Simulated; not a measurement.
# Sr4Hf3O10 at 2 levels of theory: results, times and hardware

The system is a slab of composition Sr4Hf3O10. A run at the HSE06 level (17 atoms, 6×6×1 k mesh) took 23 s, on one NVIDIA H100 GPU and 2 threads of an AMD EPYC 7R13 (Zen 3).

Cell: 17 atoms, edges of 4.106, 4.106 and 26.319 Å, angles of 90°. Single points, computed with an electronic-structure code. Settings: plane waves to 420 eV with PAW (an earlier set); no spin polarisation. Each one ran with one NVIDIA H100 GPU and 2 threads of an AMD EPYC 7R13 (Zen 3).

| Method | k mesh | Gap (eV) | Wall time | Notes |
| --- | --- | --- | --- | --- |
| PBEsol | 10×10×1 | 3.45 | 6.8 s | also forces |
| HSE06 | 6×6×1 | 4.61 | 23 s |  |

No ratio is drawn from the two times, since the runs differ in settings.

Times are wall-clock times, each measured once on a shared host, where other jobs can slow it. Other jobs may have used the GPU too. The times of the program are those of a development build of December 2026. Gaps lie between the cell's highest filled and lowest empty level on the k mesh. The results hold for the settings shown, and need not be converged.
